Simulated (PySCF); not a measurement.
# C3H5O4Si at 2 levels of theory: results, times and hardware

C3H5O4Si (SMILES [CH2-]OC(=O)C(=O)O[SiH3]) has 13 atoms, and is taken here with a charge of −1 and with spin multiplicity 1. A TDDFT calculation at the B3LYP/def2-SVPD level (216 basis functions) finished in 38 s in PySCF, on 1 thread of an Intel Xeon Platinum 8259CL (Cascade Lake). Every run below took under a minute.

Neighbour distances include: Si–O 1.72 Å, C–O 1.23 to 1.35 Å, C–C 1.45 Å, Si–H 1.49 to 1.51 Å. TDDFT calculation with polarisability, computed with PySCF 2.14.0 (with in-house routines). Settings: def2-SVPD (216 functions); density fitting. B3LYP (6 singlets) took 38 s on 1 thread of an Intel Xeon Platinum 8259CL (Cascade Lake). Result: lowest singlet excitation 2.84 eV, HOMO–LUMO gap 2.38 eV.

The geometry is the same as above. Single point with fields on a grid, run with PySCF 2.14.0 (with in-house routines). Settings: ma-def2-SVP (173 functions); density fitting. M06-2X took 33 s on 1 thread of an Intel Xeon Platinum 8259CL (Cascade Lake). Result: energy −707.14939 hartree, HOMO–LUMO gap 3.89 eV.

Each time is the wall time of a single run on a host shared with other jobs, which makes it rough. The results hold for the settings shown, and need not be converged.
